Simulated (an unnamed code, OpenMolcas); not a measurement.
How long does CCSD(T) take for GaHOClF?

GaHOClF has 5 atoms, and is taken here with a charge of −1 and with spin multiplicity 2. A run at the CCSD(T)/def2-SVP level (83 basis functions) took 20 s in the unnamed code, on 1 thread of an Intel Xeon Platinum 8375C (Ice Lake).

Neighbour distances: Ga–Cl 2.31 Å, Ga–F 1.81 Å, Ga–O 1.85 Å, O–H 0.97 Å. Single points, run with the unnamed code. Settings: def2-SVP (83 functions); unrestricted. Each one ran with 1 thread of an Intel Xeon Platinum 8375C (Ice Lake).

Method   Energy (hartree)  Correlation energy (hartree)  Wall time  Notes
PBE      −2559.69780       –                             2.8 s
SVWN5    −2554.68403       –                             1.2 s
r²SCAN   −2560.24574       –                             6.9 s
HF       −2557.25529       –                             2.4 s
B3LYP    −2560.41372       –                             4.2 s
PBE0-D4  −2559.77981       –                             3.6 s
ωB97M-V  −2560.18275       –                             15 s
B2PLYP   −2559.69852       –                             4.8 s      16 frozen orbitals
MP2      −2557.96555       −0.71026                      3.3 s      16 frozen orbitals
RPA@PBE  −2558.24371       −1.05010                      3.6 s      16 frozen orbitals
CCSD(T)  −2557.98816       −0.73287                      20 s       16 frozen orbitals

No ratio to PBE is drawn for the higher levels, because of different settings or searches for a lower state. MP2 gives 97 % of the correlation energy of CCSD(T).

Another geometry was used too. Neighbour distances: Ga–Cl 2.11 Å, Ga–F 1.73 Å, Ga–O 1.76 Å, O–H 0.96 Å. Single points, run with OpenMolcas 26.06. Settings: def2-SVPD (119 functions); unrestricted. Hardware for each run: 1 thread of an AMD EPYC 7R43 (Zen 3).

Method  Energy (hartree)
PBE     −2559.70919
r²SCAN  −2560.24157
HF      −2557.23307
B3LYP   −2560.42138

The highest filled level lies above zero in at least one run, where the extra charge is then held only by the finite basis.

The CCSD(T)/def2-SVP run was launched with:
    dft run molecule.yaml --threads 1 --pin off --max-ram 3480MiB --events-out events.jsonl --progress --plain --runs-dir runs

Times are wall-clock times, each measured once on a shared host, where other jobs can slow it. The times of the unnamed code are those of a development build of December 2026. Unless noted, its times include a search for a lower state from other starts. Results belong to these settings; their convergence is not shown here.
